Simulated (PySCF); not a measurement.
# The cost of calculations on C6H12N2

C6H12N2 (SMILES C=CCN(C)N=CC) has 20 atoms, and is taken here as neutral and with spin multiplicity 1. An NMR calculation at the PBE0/pcSseg-1 level (196 basis functions) took 34 s in PySCF, on 1 thread of an Intel Xeon Platinum 8488C (Sapphire Rapids). Every run below took under a minute.

Neighbour distances: N–N 1.33 Å, C–N 1.27 to 1.45 Å, C–C 1.32 to 1.51 Å, C–H 1.08 to 1.10 Å. NMR calculations with field gradients, run with PySCF 2.14.0 (with in-house routines). Settings: pcSseg-1 (196 functions); density fitting. Each run used 1 thread of an Intel Xeon Platinum 8488C (Sapphire Rapids).
- KT3 (also a triplet excitation): 56 s; mean C shielding 104.1 ppm, mean H shielding 27.84 ppm, HOMO–LUMO gap 3.74 eV
- PBE0: 34 s; mean C shielding 100.6 ppm, mean H shielding 27.74 ppm, HOMO–LUMO gap 5.74 eV

No cost ratio is given, since the runs differ in settings.

Each time is the wall time of a single run on a host shared with other jobs, which makes it rough. The results hold for the settings shown, and need not be converged.
